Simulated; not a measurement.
# What PBE and MP2 cost for CH3N2

CH3N2 has 6 atoms, and is taken here as neutral and with spin multiplicity 2. A run at the MP2/def2-QZVPP level (261 basis functions) took 21 s, on 2 threads of an Arm Neoverse N1.

Neighbour distances: C–N 1.16 Å, N–H 1.01 to 1.27 Å. No bond of normal length joins NH3 and CN, which come within 1.43 Å. The geometry need not be a minimum. Single points, run with an electronic-structure code. Settings: cc-pVDZ (57 functions).

| Method | Energy (hartree) | Correlation energy (hartree) | Dipole (D) | Wall time | Hardware | Notes |
| --- | --- | --- | --- | --- | --- | --- |
| PBE | −149.11300 | – | – | 3.4 s | 1 thread, AMD EPYC 7R13 (Zen 3) | unrestricted |
| r²SCAN | −149.20781 | – | 5.34 | 3.2 s | 1 thread, AMD EPYC 7R13 (Zen 3) | unrestricted; also forces |
| HF | −148.40069 | – | – | 1.2 s | 1 thread, AMD EPYC 7R13 (Zen 3) | unrestricted |
| B3LYP | −149.28977 | – | – | 1.4 s | 1 thread, AMD EPYC 7R13 (Zen 3) | unrestricted |
| HSE06 | −149.10189 | – | – | 1.7 s | 1 thread, AMD EPYC 7R13 (Zen 3) | unrestricted |
| PBE0 | −149.10909 | – | 5.69 | 1.5 s | 1 thread, AMD EPYC 7R13 (Zen 3) | unrestricted; also forces |
| B2PLYP | −149.13807 | – | – | 2.4 s | 1 thread, AMD EPYC 7R13 (Zen 3) | 3 frozen orbitals; unrestricted |
| RPA@PBE | −149.09126 | −0.73990 | – | 4.5 s | 1 thread, AMD EPYC 7R13 (Zen 3) | 3 frozen orbitals; unrestricted |
| SC-NEVPT2(3,3) | −148.84189 | – | – | 4.2 s | 1 thread, AMD EPYC 7R13 (Zen 3) | frozen core; restricted open-shell |
| CCSD(T) | −148.89095 | −0.49026 | – | 22 s | 1 thread, AMD EPYC 7R13 (Zen 3) | 3 frozen orbitals; unrestricted; also forces |
| CCSDT(Q) | −148.89416 | −0.49347 | – | 9.5 s | 1 × NVIDIA H100 + 2 threads, AMD EPYC 7R13 (Zen 3) | 3 frozen orbitals; unrestricted |

No ratio to PBE is drawn for the higher levels, because of different hardware or settings or searches for a lower state. CCSDT(Q) lies 3.21 millihartree below CCSD(T).

Another geometry was used too. Neighbour distances: C–N 1.17 Å, N–H 1.01 Å. No bond of normal length joins NH3 and CN, which come within 2.01 Å. Single points, run with an electronic-structure code. Settings: unrestricted. Each run used 2 threads of an Arm Neoverse N1.

| Method | Basis | Energy (hartree) | Correlation energy (hartree) | Wall time | Notes |
| --- | --- | --- | --- | --- | --- |
| PBE-D4 | def2-TZVPP (135 functions) | −149.18550 | – | 2.4 s |  |
| MP2 | def2-QZVPP (261 functions) | −149.05920 | −0.59114 | 21 s | 3 frozen orbitals |

No cost ratio is given, since the runs differ in settings.

The MP2/def2-QZVPP run was launched with `dft run in.yaml --threads 2 --pin off --events-out ev --progress --plain --max-ram 4352MiB`.

Each time is the wall time of a single run on a host shared with other jobs, which makes it rough. Other jobs may have used the GPU too. The program was a development build of December 2026, and later builds may differ in speed. Unless noted, its times include a search for a lower state from other starts. The results hold for the settings shown, and need not be converged.
